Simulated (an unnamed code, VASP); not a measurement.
Sr3PtZnO6 at 3 levels of theory: results, times and hardware

The system is a periodic cell of composition Sr3PtZnO6. A run at the HSE06 level (22 atoms, 2×2×2 k mesh) needed 2.0 min in the unnamed code, on 6 threads of an Intel Xeon Platinum 8488C (Sapphire Rapids).

Cell: 22 atoms, space group R-3c, edges of 6.692 Å, angles of 91.7°, 13.60 Å³ per atom. Single points with forces, stress, DOS, Bader charges, populations and fields on a grid, computed with the unnamed code. Settings: no spin polarisation. Each one ran with 6 threads of an Intel Xeon Platinum 8488C (Sapphire Rapids).

Method  Basis                         k mesh  Gap (eV)  Pressure (GPa)  Largest force (eV/Å)  Wall time  Notes
r²SCAN  PAW (an earlier set), 500 eV  4×4×4   3.10      0.0             0.003                 69 s       also bands on a path
HSE06   PAW (an earlier set), 420 eV  2×2×2   4.39      −1.1            0.265                 2.0 min    also bands on a path
PBE0    PAW (an earlier set), 420 eV  2×2×2   5.13      −1.2            0.261                 82 s

No ratio to r²SCAN is drawn for HSE06 or PBE0, since the runs differ in settings.

The cell is the same as above. Single point with forces, stress and fields on a grid, computed with VASP 6.6.1. Settings: plane waves to 520 eV with PAW (O, Pt, Sr_sv, Zn); a 2×2×2 k mesh; no spin polarisation; PBE0 (PRECFOCK = Fast) on one NVIDIA H100 GPU and 4 MPI ranks on an AMD EPYC 7R13 (Zen 3). Result: gap 5.17 eV, pressure −0.4 GPa, largest force 0.188 eV/Å.

Starting cell: 22 atoms, space group R-3c, edges of 6.701 Å, angles of 91.8°, 13.65 Å³ per atom. Relaxation of cell and atoms, run with the unnamed code. Settings: plane waves to 500 eV with PAW (an earlier set); a 4×4×4 k mesh; no spin polarisation. r²SCAN took 49 s on 6 threads of an Intel Xeon Platinum 8488C (Sapphire Rapids). Result: relaxed volume 13.60 Å³/atom, gap 3.10 eV.

The HSE06 run was launched with:
    dft run input.yaml --threads 6 --pin off --max-ram 14336MiB --backend cpu --events-out ev --progress --plain --runs-dir out

Each time is the wall time of a single run on a host shared with other jobs, which makes it rough. The unnamed code was a development build of December 2026, and later builds may differ in speed. Gaps are read on the k mesh, which can miss the band edges. The results hold for the settings shown, and need not be converged.
